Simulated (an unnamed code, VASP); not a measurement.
# WAsN3: results and run times by method

The system is a crystal of composition WAsN3. A relaxation of cell and atoms at the r²SCAN+rVV10 level (5 atoms, 6×6×6 k mesh) finished in 29 min in VASP, with 1 MPI rank on an AMD EPYC (Zen 5).

Starting cell: 5 atoms, space group R3m, edges of 4.012 Å, angles of 87.8°, 12.88 Å³ per atom. Relaxation of cell and atoms, computed with VASP 6.6.1. Settings: plane waves to 660 eV with PAW (As, N, W_sv); a 6×6×6 k mesh; no spin polarisation. r²SCAN+rVV10 took 29 min with 1 MPI rank on an AMD EPYC (Zen 5). Result: relaxed volume 13.02 Å³/atom, gap 0.68 eV.

The time of r²SCAN+rVV10 includes a first relaxation with PBE, which took 4.9 min.

Starting cell: 5 atoms, space group R3m, edges of 4.302 Å, angles of 89.8°, 15.92 Å³ per atom. Relaxation of cell and atoms, computed with the unnamed code. Settings: plane waves to 420 eV with PAW; a 6×6×6 k mesh; no spin polarisation. PBEsol result: relaxed volume 12.88 Å³/atom, gap 0.48 eV.

Each step of the r²SCAN+rVV10 run was launched with `mpirun -np 1 vasp_std > vasp.out`.

Times are wall-clock times, each measured once on a host shared with other jobs, which makes it rough. Gaps are read on the k mesh, which can miss the band edges. Results belong to these settings; their convergence is not shown here.
